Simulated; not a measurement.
C2HCl2F2: results and run times by method

C2HCl2F2 (SMILES FC(F)[C](Cl)Cl) has 7 atoms, and is taken here as neutral and with spin multiplicity 2. A run at the MP2/def2-TZVPP level (222 basis functions) finished in 2.9 s, on 2 threads of an AMD EPYC 9R45 (Zen 5).

Neighbour distances: C–Cl 1.70 Å, C–F 1.34 to 1.35 Å, C–C 1.50 Å, C–H 1.10 Å. Single points, run with an electronic-structure code. Settings: unrestricted. Each run used 2 threads of an AMD EPYC 9R45 (Zen 5).

Method   Basis                       Energy (hartree)  Correlation energy (hartree)  Dipole (D)  Wall time  Notes
PBE0     def2-TZVPD (255 functions)  −1196.40982       –                             1.39        5.4 s      also forces
MP2      def2-TZVPP (222 functions)  −1195.45134       −1.16769                      –           2.9 s      14 frozen orbitals
CCSD(T)  def2-SVP (97 functions)     −1194.56471       −0.94050                      –           10 s       14 frozen orbitals

No ratio to PBE0/def2-TZVPD is drawn for MP2/def2-TZVPP or CCSD(T)/def2-SVP, since the runs differ in settings.

Another geometry was used too. Neighbour distances: C–Cl 1.70 Å, C–F 1.35 Å, C–C 1.50 Å, C–H 1.11 Å. Single point, run with an electronic-structure code. Settings: def2-SVP (97 functions); unrestricted; no search from other starts. r²SCAN-D4 took 0.98 s on 2 threads of an AMD EPYC 9R45 (Zen 5). Result: energy −1196.15176 hartree.

The MP2/def2-TZVPP run was launched with:
    dft run input.yaml --threads 2 --pin off --max-ram 4350MiB --events-out events.jsonl --progress --plain --runs-dir runs

Times are wall-clock times, each measured once on a host shared with other jobs, which makes it rough. The program was a development build of December 2026, and later builds may differ in speed. Unless noted, its times include a search for a lower state from other starts. The results hold for the settings shown, and need not be converged.
